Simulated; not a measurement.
CH6BNSe: results and run times by method

CH6BNSe (SMILES CNB[SeH]) has 10 atoms, and is taken here as neutral and with spin multiplicity 1. A run at the r²SCAN-D4/def2-SVP level (104 basis functions) finished in 1.7 s, on 2 threads of an Arm Neoverse V1. Every run below took under ten seconds.

Neighbour distances include: B–Se 1.95 Å, C–N 1.44 Å, B–N 1.38 Å, Se–H 1.43 Å. Single points, computed with an electronic-structure code. Each one ran with 2 threads of an Arm Neoverse V1.

Method     Basis                     Energy (hartree)  Wall time  Notes
r²SCAN-D4  def2-SVP (104 functions)  −2522.46505       1.7 s      no search from other starts
HF         STO-3G (39 functions)     −2492.63711       0.20 s

No ratio is drawn from the two times, since the runs differ in settings.

The r²SCAN-D4/def2-SVP run was launched with:
    dft run input.yaml --threads 2 --pin off --max-ram 4350MiB --events-out events.jsonl --progress --plain --runs-dir runs

Each time is the wall time of a single run on a host shared with other jobs, which makes it rough. The times of the program are those of a development build of December 2026. Unless noted, its times include a search for a lower state from other starts. Results belong to these settings; their convergence is not shown here.
